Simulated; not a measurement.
# Timings for GeH2OCl: PBE, CCSD(T) and more

GeH2OCl has 5 atoms, and is taken here with a charge of +1 and with spin multiplicity 1. A run at the CCSD(T)/def2-TZVPP level (149 basis functions) finished in 26 s, on 2 threads of an Arm Neoverse V2. Every run below took under a minute.

Neighbour distances: Ge–Cl 2.11 Å, Ge–O 2.08 Å, O–H 0.97 Å. Single points, computed with an electronic-structure code. Settings: def2-TZVPP (149 functions). Hardware for each run: 2 threads of an Arm Neoverse V2.

| Method | Energy (hartree) | Correlation energy (hartree) | HOMO–LUMO gap (eV) | Wall time | Notes |
| --- | --- | --- | --- | --- | --- |
| PBE-D4 | −2612.89044 | – | – | 1.4 s |  |
| r²SCAN-D4 | −2613.38487 | – | – | 3.5 s |  |
| B3LYP-D4 | −2613.53462 | – | – | 2.2 s |  |
| PBE0-D4 | −2612.97331 | – | 6.07 | 2.1 s |  |
| ωB97M-V | −2613.30743 | – | – | 6.5 s |  |
| CCSD(T) | −2611.44736 | −0.69593 | – | 26 s | 15 frozen orbitals |

With matching settings and hardware, r²SCAN-D4 took about 2.5 times as long as PBE-D4, ωB97M-V about 4.7 times and CCSD(T) about 19 times.

The CCSD(T) run was launched with `dft run in.yaml --threads 2 --pin off --events-out ev --progress --plain --max-ram 4352MiB`.

Each time is the wall time of a single run on a shared host, where other jobs can slow it. The program was a development build of December 2026, and later builds may differ in speed. Unless noted, its times include a search for a lower state from other starts. Results belong to these settings; their convergence is not shown here.
